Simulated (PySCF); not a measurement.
# C4H9FO at 2 levels of theory: results, times and hardware

C4H9FO has 15 atoms, and is taken here as neutral and with spin multiplicity 1. An NMR calculation at the PBE0/pcSseg-1 level (147 basis functions) finished in 15 s in PySCF, on 1 thread of an Arm Neoverse V1.

Neighbour distances: C–F 1.34 Å, C–O 1.45 Å, C–C 1.51 to 1.59 Å, C–H 1.04 to 1.16 Å. No bond of normal length joins C4H8FO and H, which come within 1.24 Å. TDDFT calculation with polarisability, run with PySCF 2.14.0 (with in-house routines). Settings: def2-SVPD (198 functions); density fitting. CAM-B3LYP (5 singlets and 2 triplets) took 29 s on 1 thread of an Arm Neoverse V1. Result: lowest singlet excitation 5.46 eV, HOMO–LUMO gap 9.62 eV.

The geometry is the same as above. NMR calculation with field gradients, run with PySCF 2.14.0 (with in-house routines). Settings: pcSseg-1 (147 functions); density fitting. PBE0 took 15 s on 1 thread of an Arm Neoverse V1. Result: mean C shielding 123.4 ppm, mean H shielding 28.14 ppm, HOMO–LUMO gap 7.37 eV.

Each time is the wall time of a single run on a host shared with other jobs, which makes it rough. Results belong to these settings; their convergence is not shown here.
